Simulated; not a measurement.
# CaGeN2 at 3 levels of theory: results, times and hardware

The system is a crystal of composition CaGeN2. A run at the HSE06 level (4 atoms, 6×6×6 k mesh) needed 2.1 min, on 4 threads of an Arm Neoverse V1. Every run below took under five minutes.

Cell: 4 atoms, space group R3m, edges of 6.583 Å, angles of 30.2°, 15.94 Å³ per atom. Single points with forces, stress, bands on a path and fields on a grid, run with an electronic-structure code. Settings: no spin polarisation. Each one ran with 4 threads of an Arm Neoverse V1.

| Method | Basis | k mesh | Gap (eV) | Pressure (GPa) | Largest force (eV/Å) | Wall time |
| --- | --- | --- | --- | --- | --- | --- |
| PBE | PAW, 420 eV | 10×10×10 | none | −5.0 | 0.481 | 7.0 s |
| r²SCAN | PAW, 500 eV | 10×10×10 | none | −8.3 | 0.009 | 15 s |
| HSE06 | PAW, 420 eV | 6×6×6 | 0.61 | −9.3 | 0.140 | 2.1 min |

No ratio to PBE is drawn for r²SCAN or HSE06, since the runs differ in settings.

The HSE06 run was launched with `dft run input.yaml --threads 4 --pin off --max-ram 3686MiB --backend cpu --events-out ev --progress --plain --runs-dir out`.

Each time is the wall time of a single run on a shared host, where other jobs can slow it. The program was a development build of December 2026, and later builds may differ in speed. Gaps are read on the k mesh, which can miss the band edges. Results belong to these settings; their convergence is not shown here.
